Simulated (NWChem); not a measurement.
# What HF and PBE0 cost for C2H5OSi

C2H5OSi (SMILES C=[C]O[SiH3]) has 9 atoms, and is taken here as neutral and with spin multiplicity 2. A run at the PBE0/def2-SVP level (85 basis functions) needed 54 s in NWChem, on 1 thread of an Intel Xeon Platinum 8488C (Sapphire Rapids). Every run below took under a minute.

Neighbour distances include: Si–O 1.62 Å, C–O 1.30 Å, C–C 1.30 Å, Si–H 1.46 Å. Single points with forces, run with NWChem 7.3.0. Settings: def2-SVP (85 functions); unrestricted. Hardware for each run: 1 thread of an Intel Xeon Platinum 8488C (Sapphire Rapids).

| Method | Energy (hartree) | Dipole (D) | Wall time |
| --- | --- | --- | --- |
| HF | −442.17226 | 1.11 | 18 s |
| PBE0 | −443.33846 | – | 54 s |

No cost ratio is given, since the runs differ in settings.

The PBE0 run was launched with `python run.py`.

Each time is the wall time of a single run on a host shared with other jobs, which makes it rough. Results belong to these settings; their convergence is not shown here.
